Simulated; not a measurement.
How long does r²SCAN take for CHClF2?

CHClF2 (SMILES F.F[C]Cl) has 5 atoms, and is taken here as neutral and with spin multiplicity 1. A run at the r²SCAN-D4/def2-SVP level (65 basis functions) needed 3.6 s, on 1 thread of an AMD EPYC (Zen 3). Every run below took under ten seconds.

Neighbour distances: C–Cl 1.65 Å, C–F 1.32 Å, F–H 0.95 Å. No bond of normal length joins CClF and HF, which come within 1.86 Å. Single points, run with an electronic-structure code. Each one ran with 1 thread of an AMD EPYC (Zen 3).

Method     Basis                    Energy (hartree)  Wall time  Notes
r²SCAN-D4  def2-SVP (65 functions)  −698.01500        3.6 s      no search from other starts
HF         STO-3G (25 functions)    −688.47467        0.77 s

No cost ratio is given, since the runs differ in settings.

The r²SCAN-D4/def2-SVP run was launched with:
    dft run input.yaml --threads 1 --pin off --max-ram 2610MiB --events-out events.jsonl --progress --plain --runs-dir runs

Each time is the wall time of a single run on a host shared with other jobs, which makes it rough. The times of the program are those of a development build of December 2026. Unless noted, its times include a search for a lower state from other starts. Results belong to these settings; their convergence is not shown here.
